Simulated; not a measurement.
# MoPbO4: results and run times by method

The system is a crystal of composition MoPbO4. A relaxation of cell and atoms at the r²SCAN+rVV10 level (6 atoms, 4×4×8 k mesh) finished in 55 s, on 2 threads of an Arm Neoverse V1. Every run below took under a minute.

Starting cell: 6 atoms, space group Cmmm, edges of 5.289, 5.289 and 3.081 Å, angles of 90°, 90° and 89.7°, 14.36 Å³ per atom. Relaxation of cell and atoms, computed with an electronic-structure code. Further output: fields on a grid. Settings: plane waves to 500 eV with PAW; a 4×4×8 k mesh; no spin polarisation. r²SCAN+rVV10 took 55 s on 2 threads of an Arm Neoverse V1. Result: relaxed volume 14.35 Å³/atom, gap 0.34 eV.

Starting cell: 6 atoms, space group Cmmm, edges of 5.112, 5.112 and 3.425 Å, angles of 90°, 90° and 91.4°, 14.91 Å³ per atom. Relaxation of cell and atoms, computed with an electronic-structure code. Settings: plane waves to 420 eV with PAW; a 4×4×6 k mesh; no spin polarisation. PBEsol took 45 s on 2 threads of an Arm Neoverse V1. Result: relaxed volume 14.36 Å³/atom, gap 0.13 eV.

The r²SCAN+rVV10 run was launched with `dft run input.yaml --threads 2 --pin off --max-ram 2211MiB --backend cpu --events-out ev --progress --plain --runs-dir out`.

Times are wall-clock times, each measured once on a host shared with other jobs, which makes it rough. The times of the program are those of a development build of December 2026. Gaps are read on the k mesh, which can miss the band edges. The results hold for the settings shown, and need not be converged.
